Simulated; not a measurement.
# C4H6BFSi: results and run times by method

C4H6BFSi (SMILES BC1=C[SiH](F)C=C1) has 13 atoms, and is taken here as neutral and with spin multiplicity 1. A run at the CCSD(T)/def2-SVP level (132 basis functions) finished in 49 s, on 2 threads of an Intel Xeon at 2.5 GHz (Skylake/Cascade Lake). Every run below took under a minute.

Neighbour distances include: Si–F 1.63 Å, Si–C 1.86 to 1.88 Å, C–C 1.35 to 1.50 Å, B–C 1.55 Å. Single points, computed with an electronic-structure code. Each run used 2 threads of an Intel Xeon at 2.5 GHz (Skylake/Cascade Lake).

| Method | Basis | Energy (hartree) | Correlation energy (hartree) | Wall time | Notes |
| --- | --- | --- | --- | --- | --- |
| MP2 | def2-TZVPP (312 functions) | −569.24470 | −1.08364 | 37 s | 11 frozen orbitals |
| CCSD(T) | def2-SVP (132 functions) | −568.68705 | −0.95879 | 49 s | 11 frozen orbitals |

No ratio is drawn from the two times, since the runs differ in settings.

Another geometry was used too. Neighbour distances include: Si–F 1.62 Å, Si–C 1.88 to 1.89 Å, C–C 1.34 to 1.48 Å, B–C 1.55 Å. Single point, run with an electronic-structure code. Settings: def2-SVP (132 functions); no search from other starts. r²SCAN-D4 took 8.2 s on 2 threads of an Intel Xeon at 2.5 GHz (Skylake/Cascade Lake). Result: energy −569.73090 hartree, HOMO–LUMO gap 2.71 eV.

The CCSD(T)/def2-SVP run was launched with `dft run input.yaml --threads 2 --pin off --max-ram 5220MiB --events-out events.jsonl --progress --plain --runs-dir runs`.

Each time is the wall time of a single run on a host shared with other jobs, which makes it rough. The times of the program are those of a development build of December 2026. Unless noted, its times include a search for a lower state from other starts. Results belong to these settings; their convergence is not shown here.
